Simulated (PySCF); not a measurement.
# How long does PBE0 take for C5H5GeN?

C5H5GeN (SMILES N#CC1=[CH][GeH2][CH]=C1) has 12 atoms, and is taken here as neutral and with spin multiplicity 1. An NMR calculation at the PBE0/pcSseg-1 level (168 basis functions) took 27 s in PySCF, on 1 thread of an Intel Xeon Platinum 8259CL (Cascade Lake). Every run below took under five minutes.

Neighbour distances include: Ge–C 1.95 Å, C–N 1.15 Å, C–C 1.34 to 1.47 Å, Ge–H 1.50 Å. NMR calculations, computed with PySCF 2.14.0 (with in-house routines). Settings: density fitting. Each one ran with 1 thread of an Intel Xeon Platinum 8259CL (Cascade Lake).

| Method | Basis | Mean C shielding (ppm) | Mean H shielding (ppm) | HOMO–LUMO gap (eV) | Wall time | Notes |
| --- | --- | --- | --- | --- | --- | --- |
| KT3 | Sadlej pVTZ (253 functions) | 71.7 | 25.74 | 3.16 | 1.7 min |  |
| PBE0 | pcSseg-1 (168 functions) | 45.7 | 25.55 | 5.04 | 27 s | also field gradients |
| X3LYP | pcSseg-1 (168 functions) | 40.7 | 25.75 | 4.77 | 30 s | also field gradients and a triplet excitation |

No ratio to KT3 is drawn for PBE0/pcSseg-1 or X3LYP/pcSseg-1, since the runs differ in settings.

Times are wall-clock times, each measured once on a shared host, where other jobs can slow it. The results hold for the settings shown, and need not be converged.
